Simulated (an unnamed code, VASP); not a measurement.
# Ga10Al6As16: results and run times by method

The system is an interface cell of composition Ga10Al6As16. A run at the HSE06 level (32 atoms, 4×3×1 k mesh) finished in 74 s in the unnamed code, on one NVIDIA H100 GPU and 4 threads of an AMD EPYC 7R13 (Zen 3).

Cell: 32 atoms, edges of 4.012, 5.674 and 32.009 Å, angles of 90°. Single point with forces, populations, fields on a grid and analysis of states, computed with the unnamed code. Settings: plane waves to 420 eV with PAW; a 4×3×1 k mesh; no spin polarisation. HSE06 took 74 s on one NVIDIA H100 GPU and 4 threads of an AMD EPYC 7R13 (Zen 3). Result: gap 1.68 eV, largest force 0.061 eV/Å.

The cell is the same as above. Single point with forces and stress, run with VASP 6.6.1. Settings: plane waves to 400 eV with PAW (Al, As, Ga_d); a 6×4×1 k mesh; no spin polarisation; PBEsol. Result: gap 0.74 eV, largest force 0.033 eV/Å.

The HSE06 run was launched with `dft run in.yaml --threads 4 --pin off --max-ram 42750MiB --runs-dir r --events-out ev --progress --plain --backend cuda --devices 0, --max-vram 37GiB`.

Each time is the wall time of a single run on a shared host, where other jobs can slow it. Other jobs may have used the GPU too. The times of the unnamed code are those of a development build of December 2026. Gaps lie between the cell's highest filled and lowest empty level on the k mesh. The results hold for the settings shown, and need not be converged.
